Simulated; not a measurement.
The cost of calculations on MgGaHF

MgGaHF has 4 atoms, and is taken here as neutral and with spin multiplicity 2. A run at the CCSD(T)/def2-TZVPP level (125 basis functions) finished in 90 s, on 2 threads of an Arm Neoverse V2.

Neighbour distances: Mg–Ga 2.69 Å, Ga–F 2.04 Å, Mg–F 1.91 Å, Ga–H 1.61 Å. Single points, computed with an electronic-structure code. Settings: def2-TZVPP (125 functions); unrestricted. Each run used 2 threads of an Arm Neoverse V2.

Method     Energy (hartree)  Correlation energy (hartree)  Wall time  Notes
PBE-D4     −2224.94345       –                             2.6 s
r²SCAN-D4  −2225.37282       –                             9.0 s
B3LYP-D4   −2225.52957       –                             3.6 s
PBE0-D4    −2224.99575       –                             4.7 s
ωB97M-V    −2225.30456       –                             14 s
CCSD(T)    −2223.64658       −0.68488                      90 s       11 frozen orbitals

No ratio to PBE-D4 is drawn for the higher levels, because of different settings or searches for a lower state.

The CCSD(T) run was launched with:
    dft run in.yaml --threads 2 --pin off --events-out ev --progress --plain --max-ram 4352MiB

Each time is the wall time of a single run on a host shared with other jobs, which makes it rough. The program was a development build of December 2026, and later builds may differ in speed. Unless noted, its times include a search for a lower state from other starts. Results belong to these settings; their convergence is not shown here.
